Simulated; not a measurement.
How long does r²SCAN take for PtHg2?

The system is a crystal of composition PtHg2. A relaxation of cell and atoms at the r²SCAN level (6 atoms, 8×8×8 k mesh) needed 11 min, on 1 thread of an Arm Neoverse V2.

Starting cell: 6 atoms, space group I4/mcm, edges of 5.420 Å, angles of 104.3°, 104.3° and 120.4°, 19.86 Å³ per atom. Relaxation of cell and atoms, run with an electronic-structure code. Settings: plane waves to 500 eV with PAW; an 8×8×8 k mesh; no spin polarisation. r²SCAN took 11 min on 1 thread of an Arm Neoverse V2. Result: relaxed volume 22.36 Å³/atom, no gap.

Starting cell: 6 atoms, space group I4/mcm, edges of 5.359 Å, angles of 104.3°, 104.3° and 120.4°, 19.20 Å³ per atom. Relaxation of cell and atoms, computed with an electronic-structure code. Settings: plane waves to 420 eV with PAW; an 8×8×8 k mesh; no spin polarisation. PBEsol took 7.7 min on 1 thread of an Arm Neoverse V1. Result: relaxed volume 21.81 Å³/atom, no gap.

The r²SCAN run was launched with:
    dft run input.yaml --threads 1 --pin off --max-ram 2560MiB --backend cpu --events-out ev --progress --plain --runs-dir out

Each time is the wall time of a single run on a host shared with other jobs, which makes it rough. The times of the program are those of a development build of December 2026. The results hold for the settings shown, and need not be converged.
